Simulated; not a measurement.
# CH4AlOSi: results and run times by method

CH4AlOSi has 8 atoms, and is taken here as neutral and with spin multiplicity 2. A run at the MP2/def2-SVP level (84 basis functions) took 1.7 s, on 1 thread of an Arm Neoverse V1. Every run below took under a minute.

Neighbour distances include: Al–Si 2.44 Å, Si–O 1.76 Å, Al–C 1.93 Å, C–O 1.35 Å. Single points, computed with an electronic-structure code. Settings: def2-SVP (84 functions); unrestricted. Each run used 1 thread of an Arm Neoverse V1.
- PBE: 4.2 s; energy −646.92317 hartree
- r²SCAN: 11 s; energy −647.22843 hartree
- HF: 1.7 s; energy −645.59697 hartree
- B3LYP: 5.4 s; energy −647.38381 hartree
- MP2 (12 frozen orbitals): 1.7 s; energy −646.04947 hartree, correlation energy −0.45250 hartree

No ratio to PBE is drawn for r²SCAN, B3LYP or MP2, because of different settings or searches for a lower state.

The MP2 run was launched with `dft run input.yaml --threads 1 --pin off --max-ram 3480MiB --events-out events.jsonl --progress --plain --runs-dir runs`.

Each time is the wall time of a single run on a shared host, where other jobs can slow it. The program was a development build of December 2026, and later builds may differ in speed. Unless noted, its times include a search for a lower state from other starts. Results belong to these settings; their convergence is not shown here.
